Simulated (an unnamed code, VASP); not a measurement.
# Timings for SnO: PBE, G₀W₀@PBE and more

The system is a crystal of composition SnO. A run at the G₀W₀@PBE level (4 atoms, 6×6×2 k mesh) finished in 6.9 min in the unnamed code, on 2 threads of an Arm Neoverse V1.

Cell: 4 atoms, space group P6_3mc, edges of 3.298, 3.298 and 9.216 Å, angles of 90°, 90° and 120°, 21.71 Å³ per atom. Single points, computed with the unnamed code. Settings: no spin polarisation.

| Method | Basis | k mesh | Gap (eV) | Pressure (GPa) | Largest force (eV/Å) | Wall time | Hardware | Notes |
| --- | --- | --- | --- | --- | --- | --- | --- | --- |
| PBE | PAW, 420 eV | 12×12×4 | 1.42 | 3.1 | 0.439 | 9.7 s | 2 threads, Arm Neoverse V1 | also forces, stress and bands on a path |
| r²SCAN | PAW, 500 eV | 6×6×2 | 1.63 | 0.0 | 0.000 | 2.2 s | 4 threads, Arm Neoverse V1 | also forces and stress |
| HSE06 | PAW, 420 eV | 6×6×2 | 1.94 | −0.2 | 0.158 | 86 s | 2 threads, Arm Neoverse V1 | also forces, stress and bands on a path |
| PBE0 | PAW, 420 eV | 6×6×2 | 2.60 | −0.2 | 0.170 | 87 s | 2 threads, Arm Neoverse V1 | also forces, stress and bands on a path |
| G₀W₀@HSE06 | PAW, 420 eV | 6×6×2 | 2.54 | – | – | 11 min | 2 threads, Arm Neoverse V1 | 326 empty bands; screening to 140 eV; contour deformation |
| G₀W₀@LDA | PAW, 420 eV | 6×6×2 | 2.14 | – | – | 8.1 min | 2 threads, Arm Neoverse V1 | 326 empty bands; screening to 140 eV; contour deformation |
| G₀W₀@PBE | PAW, 420 eV | 6×6×2 | 2.13 | – | – | 6.9 min | 2 threads, Arm Neoverse V1 | 326 empty bands; screening to 140 eV; contour deformation |

No ratio to PBE is drawn for the higher levels, since the runs differ in hardware or settings. The 2.54 eV of G₀W₀@HSE06 is a quasiparticle gap; its starting point has 1.94 eV.

Starting cell: 4 atoms, space group P6_3mc, edges of 3.361, 3.361 and 9.192 Å, angles of 90°, 90° and 120°, 22.48 Å³ per atom. Relaxations of cell and atoms, computed with VASP 6.6.1. Settings: plane waves to 600 eV with PAW (O, Sn_d); a 12×12×4 k mesh; no spin polarisation.

| Method | Relaxed volume (Å³/atom) | Gap (eV) |
| --- | --- | --- |
| PBEsol | 19.62 | 1.03 |
| r²SCAN | 21.43 | 1.58 |

The cell relaxes to 21.43 Å³ per atom with r²SCAN, against 19.62 with PBEsol.

Starting cell: 4 atoms, space group P6_3mc, edges of 3.298, 3.298 and 9.216 Å, angles of 90°, 90° and 120°, 21.71 Å³ per atom. Relaxation of cell and atoms, run with the unnamed code. Settings: plane waves to 420 eV with PAW; a 6×6×2 k mesh; no spin polarisation. HSE06 took 5.6 min on 2 threads of an Arm Neoverse V1. Result: relaxed volume 23.06 Å³/atom, gap 2.04 eV.

The G₀W₀@PBE run was launched with `dft run input.yaml --threads 2 --pin off --max-ram 3686MiB --backend cpu --events-out ev --progress --plain --runs-dir out`.

Times are wall-clock times, each measured once on a shared host, where other jobs can slow it. The times of the unnamed code are those of a development build of December 2026. Gaps are read on the k mesh, which can miss the band edges. The results hold for the settings shown, and need not be converged.
